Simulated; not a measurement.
# What PBEsol and HSE06 cost for In2Si22O48

The system is a supercell of composition In2Si22O48. A run at the HSE06 level (72 atoms, 1×1×1 shifted k mesh) needed 91 s, on one NVIDIA GB300 GPU and 8 threads of an Arm Neoverse V2. Every run below took under five minutes.

Cell: 72 atoms, edges of 9.902, 9.902 and 10.886 Å, angles of 90°, 90° and 120°, 12.84 Å³ per atom. Single point with forces, populations and analysis of states, run with an electronic-structure code. Settings: plane waves to 420 eV with PAW; a 1×1×1 shifted k mesh; spin-polarised; symmetry off. HSE06 took 91 s on one NVIDIA GB300 GPU and 8 threads of an Arm Neoverse V2. Result: gap 0.25 eV, largest force 1.133 eV/Å.

At one k point in this cell, the results of HSE06 may be off. The forces show that the atoms are well away from equilibrium.

Starting cell: 72 atoms, edges of 9.902, 9.902 and 10.886 Å, angles of 90°, 90° and 120°, 12.84 Å³ per atom. Its atoms' positions may differ from those above. Relaxation of the atoms, computed with an electronic-structure code. Further output: populations. Settings: plane waves to 420 eV with PAW; a 1×1×1 shifted k mesh; no spin polarisation; symmetry off. PBEsol took 22 s on one NVIDIA GB300 GPU and 8 threads of an Arm Neoverse V2. Result: gap 0.01 eV.

The HSE06 run was launched with `dft run in.yaml --threads 8 --pin off --max-ram 118750MiB --runs-dir r --events-out ev --progress --plain --backend cuda --devices 0,`.

Times are wall-clock times, each measured once on a host shared with other jobs, which makes it rough. Other jobs may have used the GPU too. The times of the program are those of a development build of December 2026. With spin, its times can include a search for a lower state. Gaps lie between the cell's highest filled and lowest empty level on the k mesh. The 1×1×1 mesh is coarse, and a denser one would cost more. Some runs may not have reached the lowest state. The results hold for the settings shown, and need not be converged.
